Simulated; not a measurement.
# Cd2ZnO3 at 3 levels of theory: results, times and hardware

The system is a crystal of composition Cd2ZnO3. A run at the HSE06 level (6 atoms, 6×6×2 k mesh) needed 52 s, on 4 threads of an Arm Neoverse V2.

Cell: 6 atoms, space group P3m1, edges of 3.429, 3.429 and 8.650 Å, angles of 90°, 90° and 120°, 14.68 Å³ per atom. Single points with forces, stress and bands on a path, run with an electronic-structure code. Settings: no spin polarisation. Each one ran with 4 threads of an Arm Neoverse V2.
- PBE (plane waves to 420 eV with PAW; 12×12×4 mesh): 7.6 s; no gap, pressure 4.3 GPa, largest force 0.119 eV/Å
- r²SCAN (plane waves to 500 eV with PAW; 12×12×4 mesh; also fields on a grid): 15 s; gap 0.23 eV, pressure 0.0 GPa, largest force 0.003 eV/Å
- HSE06 (plane waves to 420 eV with PAW; 6×6×2 mesh; also fields on a grid): 52 s; gap 1.21 eV, pressure 0.5 GPa, largest force 0.207 eV/Å

No ratio to PBE is drawn for r²SCAN or HSE06, since the runs differ in settings.

Starting cell: 6 atoms, space group P3m1, edges of 3.483, 3.483 and 8.723 Å, angles of 90°, 90° and 120°, 15.27 Å³ per atom. Relaxation of cell and atoms, run with an electronic-structure code. Settings: plane waves to 500 eV with PAW; a 12×12×4 k mesh; no spin polarisation. r²SCAN took 65 s on 4 threads of an Arm Neoverse V2. Result: relaxed volume 14.68 Å³/atom, gap 0.23 eV.

The HSE06 run was launched with `dft run input.yaml --threads 4 --pin off --max-ram 5529MiB --backend cpu --events-out ev --progress --plain --runs-dir out`.

Times are wall-clock times, each measured once on a host shared with other jobs, which makes it rough. The times of the program are those of a development build of December 2026. Gaps are read on the k mesh, which can miss the band edges. The results hold for the settings shown, and need not be converged.
